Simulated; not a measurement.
# Si24BiO47: results and run times by method

The system is a supercell of composition Si24BiO47 with a charge of −1 per cell. A run at the HSE06 level (72 atoms, 1×1×1 shifted k mesh) needed 4.5 min, on 7 threads of an Arm Neoverse V2. Every run below took under five minutes.

Cell: 72 atoms, edges of 9.902, 9.902 and 10.886 Å, angles of 90°, 90° and 120°, 12.84 Å³ per atom. Single points with forces, populations and analysis of states, run with an electronic-structure code. Settings: a 1×1×1 shifted k mesh; no spin polarisation; symmetry off. Hardware for each run: 7 threads of an Arm Neoverse V2.

| Method | Basis | Gap (eV) | Largest force (eV/Å) | Wall time |
| --- | --- | --- | --- | --- |
| r²SCAN | PAW, 500 eV | 3.16 | 0.333 | 37 s |
| HSE06 | PAW, 420 eV | 3.79 | 0.425 | 4.5 min |

No ratio is drawn from the two times, since the runs differ in settings.

Starting cell: 72 atoms, edges of 9.902, 9.902 and 10.886 Å, angles of 90°, 90° and 120°, 12.84 Å³ per atom. Its atoms' positions may differ from those above. Relaxation of the atoms, run with an electronic-structure code. Further output: populations and analysis of states. Settings: plane waves to 420 eV with PAW; a 1×1×1 shifted k mesh; no spin polarisation; symmetry off. HSE06 took 25 s on one NVIDIA GB200 GPU and 8 threads of an Arm Neoverse V2. Result: gap 3.77 eV.

The HSE06 (relaxation) run was launched with `dft run in.yaml --threads 8 --pin off --max-ram 118750MiB --runs-dir r --events-out ev --progress --plain --backend cuda --devices 0, --max-vram 170GiB`.

Times are wall-clock times, each measured once on a shared host, where other jobs can slow it. Other jobs may have used the GPU too. The times of the program are those of a development build of December 2026. Gaps lie between the cell's highest filled and lowest empty level on the k mesh. The 1×1×1 mesh is coarse, and a denser one would cost more. The results hold for the settings shown, and need not be converged.
